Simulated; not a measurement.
# What PBE and r²SCAN cost for Eu2TlIn

The system is a crystal of composition Eu2TlIn. A relaxation of cell and atoms at the r²SCAN level (4 atoms, 10×10×10 k mesh) took 10 min, on 1 thread of an Arm Neoverse V1.

Starting cell: 4 atoms, space group Fm-3m, edges of 5.605 Å, angles of 60°, 31.13 Å³ per atom. Relaxations of cell and atoms, computed with an electronic-structure code. Further output: populations. Settings: a 10×10×10 k mesh; spin-polarised.
- PBE (plane waves to 420 eV with PAW): 1.9 min on 1 thread of an Intel Xeon 6975P-C (Granite Rapids); relaxed volume 31.39 Å³/atom, no gap
- r²SCAN (plane waves to 500 eV with PAW): 10 min on 1 thread of an Arm Neoverse V1; relaxed volume 30.96 Å³/atom, no gap

No ratio is drawn from the two times, since the runs differ in hardware and settings.

The r²SCAN run was launched with `dft run input.yaml --threads 1 --pin off --max-ram 2560MiB --backend cpu --events-out ev --progress --plain --runs-dir out`.

Each time is the wall time of a single run on a shared host, where other jobs can slow it. The program was a development build of December 2026, and later builds may differ in speed. With spin, its times can include a search for a lower state. Some runs may not have reached the lowest state. Results belong to these settings; their convergence is not shown here.
